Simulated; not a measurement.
# C2H6B2Cl4S2 at 3 levels of theory: results, times and hardware

C2H6B2Cl4S2 has 16 atoms, and is taken here with a charge of −1 and with spin multiplicity 2. A run at the PBE0-D4/def2-TZVP level (382 basis functions) took 8.1 s, on one NVIDIA H100 GPU and 2 threads of an AMD EPYC 7R13 (Zen 3).

Neighbour distances: B–Cl 1.80 to 1.81 Å, C–S 1.83 Å, B–S 2.01 Å, C–H 1.11 Å. Single points, run with an electronic-structure code. Settings: def2-TZVP (382 functions); unrestricted; no search from other starts. Hardware for each run: one NVIDIA H100 GPU and 2 threads of an AMD EPYC 7R13 (Zen 3).

| Method | Energy (hartree) | Wall time | Notes |
| --- | --- | --- | --- |
| PBE-D4 | −2765.79970 | 5.5 s | started from an earlier run |
| BHLYP-D4 | −2766.97262 | 6.0 s | started from an earlier run |
| PBE0-D4 | −2766.02334 | 8.1 s |  |

No ratio to PBE-D4 is drawn for BHLYP-D4 or PBE0-D4, because of different settings or a start from an earlier run. The highest filled level lies above zero in at least one run, where the extra charge is then held only by the finite basis.

The PBE0-D4 run was launched with `dft run in.yaml --threads 2 --pin off --events-out ev --progress --plain --max-ram 22528MiB --backend cuda --devices 0, --max-vram 18GiB`.

Times are wall-clock times, each measured once on a host shared with other jobs, which makes it rough. Other jobs may have used the GPU too. The times of the program are those of a development build of December 2026. Results belong to these settings; their convergence is not shown here.
